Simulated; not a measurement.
# C4H5FOSi at 3 levels of theory: results, times and hardware

C4H5FOSi (SMILES OC1=C[SiH](F)C=C1) has 12 atoms, and is taken here as neutral and with spin multiplicity 1. A run at the CCSD(T)/def2-SVP level (127 basis functions) took 63 s, on 2 threads of an AMD EPYC (Zen 3). Every run below took under five minutes.

Neighbour distances include: Si–F 1.65 Å, Si–C 1.85 to 1.89 Å, C–O 1.35 Å, C–C 1.35 to 1.50 Å. Single points, run with an electronic-structure code. Hardware for each run: 2 threads of an AMD EPYC (Zen 3).

| Method | Basis | Energy (hartree) | Correlation energy (hartree) | Wall time | Notes |
| --- | --- | --- | --- | --- | --- |
| MP2 | def2-TZVPP (298 functions) | −619.02323 | −1.22750 | 33 s | 11 frozen orbitals |
| CCSD(T) | def2-SVP (127 functions) | −618.35120 | −1.05588 | 63 s | 11 frozen orbitals |

No cost ratio is given, since the runs differ in settings.

Another geometry was used too. Neighbour distances include: Si–F 1.62 Å, Si–C 1.87 to 1.89 Å, C–O 1.35 Å, C–C 1.33 to 1.47 Å. Single point, computed with an electronic-structure code. Settings: def2-SVP (127 functions); no search from other starts. r²SCAN-D4 took 5.7 s on 2 threads of an AMD EPYC (Zen 3). Result: energy −619.47915 hartree, HOMO–LUMO gap 3.01 eV.

The CCSD(T)/def2-SVP run was launched with `dft run input.yaml --threads 2 --pin off --max-ram 5220MiB --events-out events.jsonl --progress --plain --runs-dir runs`.

Times are wall-clock times, each measured once on a shared host, where other jobs can slow it. The program was a development build of December 2026, and later builds may differ in speed. Unless noted, its times include a search for a lower state from other starts. Results belong to these settings; their convergence is not shown here.
